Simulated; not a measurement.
Timings for C4H6Br2HfO4: PBE, PBE-QIDH and more

C4H6Br2HfO4 has 17 atoms, and is taken here with a charge of −1 and with spin multiplicity 2. A run at the PBE-QIDH/def2-TZVP level (420 basis functions) took 7.5 s, on one NVIDIA H100 GPU and 2 threads of an AMD EPYC 7R13 (Zen 3), building on an earlier run. Every run below took under ten seconds.

Neighbour distances include: Hf–Br 2.52 Å, Hf–O 2.14 to 2.27 Å, Hf–C 2.58 to 2.59 Å, C–O 1.27 to 1.30 Å. Single points, computed with an electronic-structure code. Settings: def2-TZVP (420 functions); unrestricted; no search from other starts; density fitting; core potential. Each run used one NVIDIA H100 GPU and 2 threads of an AMD EPYC 7R13 (Zen 3).

Method    Energy (hartree)  Wall time  Notes
PBE-D4    −5652.60089       4.7 s      started from an earlier run
PBE0-D4   −5652.74490       6.0 s
PBE-QIDH  −5651.94660       7.5 s      26 frozen orbitals; started from an earlier run

No ratio to PBE-D4 is drawn for PBE0-D4 or PBE-QIDH, because of different settings or a start from an earlier run. The highest filled level lies above zero in at least one run, where the extra charge is then held only by the finite basis.

The PBE-QIDH run was launched with:
    dft run in.yaml --threads 2 --pin off --events-out ev --progress --plain --max-ram 32768MiB --backend cuda --devices 0, --max-vram 18GiB

Each time is the wall time of a single run on a host shared with other jobs, which makes it rough. Other jobs may have used the GPU too. The program was a development build of December 2026, and later builds may differ in speed. The results hold for the settings shown, and need not be converged.
